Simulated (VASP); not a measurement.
# How long does r²SCAN take for Mg2Zn?

The system is a crystal of composition Mg2Zn. A run at the r²SCAN level (6 atoms, 12×12×4 k mesh) took 11 min in VASP, with 1 MPI rank on an AMD EPYC 9R14 (Zen 4).

Cell: 6 atoms, space group P6_3/mmc, edges of 3.088, 3.088 and 14.527 Å, angles of 90°, 90° and 120°, 20.00 Å³ per atom. Single points with forces and stress, run with VASP 6.6.1. Settings: no spin polarisation.
- LDA (plane waves to 600 eV with PAW (Mg, Zn); 12×12×4 mesh): 2.4 min with 1 MPI rank on an AMD EPYC (Zen 5); no gap, pressure −3.9 GPa, largest force 0.208 eV/Å
- PBEsol (plane waves to 520 eV with PAW (Mg, Zn); 9×9×2 mesh): 28 s with 1 MPI rank on an Intel Xeon 6975P-C (Granite Rapids); no gap, pressure −1.3 GPa, largest force 0.125 eV/Å
- r²SCAN (plane waves to 660 eV with PAW (Mg, Zn); 12×12×4 mesh): 11 min with 1 MPI rank on an AMD EPYC 9R14 (Zen 4); no gap, pressure −1.5 GPa, largest force 0.117 eV/Å

No ratio to LDA is drawn for r²SCAN, since the runs differ in hardware and settings. The time of r²SCAN includes a first step with PBE, which took 2.1 min.

Each step of the r²SCAN run was launched with `mpirun -np 1 vasp_std > vasp.out`.

Each time is the wall time of a single run on a shared host, where other jobs can slow it. The results hold for the settings shown, and need not be converged.
